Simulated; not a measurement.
# Timings for C4H6S: SVWN5, B3LYP and more

C4H6S has 11 atoms, and is taken here with a charge of +1 and with spin multiplicity 2. A run at the B3LYP/6-31G* level (91 basis functions) took 14 s, on 1 thread of an Arm Neoverse V2.

Neighbour distances: C–S 1.74 Å, C–C 1.33 Å, C–H 1.08 to 1.09 Å. Single points, computed with an electronic-structure code. Settings: unrestricted.
- SVWN5 (def2-TZVP, 197 functions): 1.8 s on 1 thread of an AMD EPYC 9R45 (Zen 5); energy −551.12103 hartree
- HF (3-21G, 61 functions): 1.2 s on 1 thread of an Arm Neoverse V2; energy −549.33808 hartree
- B3LYP (6-31G*, 91 functions): 14 s on 1 thread of an Arm Neoverse V2; energy −553.88367 hartree

No ratio to SVWN5/def2-TZVP is drawn for B3LYP/6-31G*, since the runs differ in hardware and settings. ⟨S²⟩ of the unrestricted determinant reaches 1.02, against 0.75 for a pure spin state.

The B3LYP/6-31G* run was launched with `dft run input.yaml --threads 1 --pin off --max-ram 3480MiB --events-out events.jsonl --progress --plain --runs-dir runs`.

Times are wall-clock times, each measured once on a shared host, where other jobs can slow it. The times of the program are those of a development build of December 2026. Unless noted, its times include a search for a lower state from other starts. The results hold for the settings shown, and need not be converged.
